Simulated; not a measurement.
# AsP at 11 levels of theory: results, times and hardware

AsP has 2 atoms, and is taken here with a charge of +1 and with spin multiplicity 2. A run at the CCSDT(Q)/cc-pVDZ level (45 basis functions) needed 25 s, on 1 thread of an Intel Xeon at 2.6 GHz.

Neighbour distances: As–P 1.99 Å. Single points, run with an electronic-structure code. Settings: cc-pVDZ (45 functions); unrestricted. Hardware for each run: 1 thread of an Intel Xeon at 2.6 GHz.

| Method | Energy (hartree) | Correlation energy (hartree) | Wall time | Notes |
| --- | --- | --- | --- | --- |
| BLYP | −2576.88932 | – | 2.6 s |  |
| PBE | −2576.33580 | – | 3.1 s |  |
| r²SCAN | −2576.78294 | – | 12 s |  |
| HF | −2574.57749 | – | 4.3 s |  |
| B3LYP | −2576.88419 | – | 5.5 s |  |
| PBE0 | −2576.42191 | – | 5.5 s |  |
| ωB97M-V | −2576.68838 | – | 12 s |  |
| B2PLYP | −2576.28198 | – | 7.0 s | 19 frozen orbitals |
| RPA@PBE | −2574.86644 | −0.31427 | 5.5 s | 19 frozen orbitals |
| CCSD(T) | −2574.78297 | −0.20660 | 16 s | 19 frozen orbitals |
| CCSDT(Q) | −2574.78559 | −0.20921 | 25 s | 19 frozen orbitals |

No ratio to PBE is drawn for the higher levels, because of searches for a lower state. Some correlated runs don't start from the lowest Hartree–Fock determinant. ⟨S²⟩ of the unrestricted determinant reaches 1.06, against 0.75 for a pure spin state. CCSDT(Q) lies 2.62 millihartree below CCSD(T). The T1 diagnostic reaches 0.076, so coupled cluster is less dependable here than usual.

The CCSDT(Q) run was launched with `dft run in.yaml --threads 1 --pin off --events-out ev --progress --plain --max-ram 2393MiB`.

Each time is the wall time of a single run on a host shared with other jobs, which makes it rough. The program was a development build of December 2026, and later builds may differ in speed. Unless noted, its times include a search for a lower state from other starts. Results belong to these settings; their convergence is not shown here.
